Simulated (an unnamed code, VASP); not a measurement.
# CdZn3S4: results and run times by method

The system is a crystal of composition CdZn3S4. A relaxation of cell and atoms at the r²SCAN+rVV10 level (8 atoms, 6×6×4 k mesh) took 84 s in the unnamed code, on 4 threads of an Arm Neoverse V2.

Starting cell: 8 atoms, space group C2/m, edges of 6.278, 6.278 and 6.512 Å, angles of 99.3°, 99.3° and 33.2°, 17.30 Å³ per atom. Relaxation of cell and atoms, computed with the unnamed code. Settings: plane waves to 500 eV with PAW; a 6×6×4 k mesh; no spin polarisation. r²SCAN+rVV10 took 84 s on 4 threads of an Arm Neoverse V2. Result: relaxed volume 17.47 Å³/atom, gap 0.86 eV.

The cell is the same as at the start above. Single point with forces and stress, run with VASP 6.6.1. Settings: plane waves to 500 eV with PAW (Cd, S, Zn); a 6×6×4 k mesh; no spin polarisation. PBEsol result: gap 0.56 eV, pressure 0.3 GPa, largest force 0.020 eV/Å.

The r²SCAN+rVV10 run was launched with `dft run input.yaml --threads 4 --pin off --max-ram 4608MiB --backend cpu --events-out ev --progress --plain --runs-dir out`.

Times are wall-clock times, each measured once on a shared host, where other jobs can slow it. The times of the unnamed code are those of a development build of December 2026. Gaps are read on the k mesh, which can miss the band edges. The results hold for the settings shown, and need not be converged.
